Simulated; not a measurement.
# What r²SCAN and CCSD(T) cost for C5H9BFN

C5H9BFN (SMILES CN1BC=CC(F)C1) has 17 atoms, and is taken here as neutral and with spin multiplicity 1. A run at the CCSD(T)/def2-SVP level (157 basis functions) took 21 s, on 4 threads of an AMD EPYC 9R45 (Zen 5). Every run below took under a minute.

Neighbour distances include: C–F 1.39 Å, C–N 1.44 to 1.45 Å, C–C 1.34 to 1.51 Å, B–N 1.40 Å. Single points, computed with an electronic-structure code. Each run used 4 threads of an AMD EPYC 9R45 (Zen 5).
- MP2 (def2-TZVPP, 374 functions; 8 frozen orbitals): 6.0 s; energy −374.68733 hartree, correlation energy −1.37406 hartree
- CCSD(T) (def2-SVP, 157 functions; 8 frozen orbitals): 21 s; energy −374.10514 hartree, correlation energy −1.21534 hartree

No cost ratio is given, since the runs differ in settings.

Another geometry was used too. Neighbour distances include: C–F 1.39 Å, C–N 1.44 to 1.45 Å, C–C 1.33 to 1.53 Å, B–N 1.38 Å. Single point, run with an electronic-structure code. Settings: def2-SVP (157 functions); no search from other starts. r²SCAN-D4 took 0.98 s on 4 threads of an AMD EPYC 9R45 (Zen 5). Result: energy −374.91777 hartree.

The CCSD(T)/def2-SVP run was launched with `dft run input.yaml --threads 4 --pin off --max-ram 7830MiB --events-out events.jsonl --progress --plain --runs-dir runs`.

Times are wall-clock times, each measured once on a host shared with other jobs, which makes it rough. The program was a development build of December 2026, and later builds may differ in speed. Unless noted, its times include a search for a lower state from other starts. The results hold for the settings shown, and need not be converged.
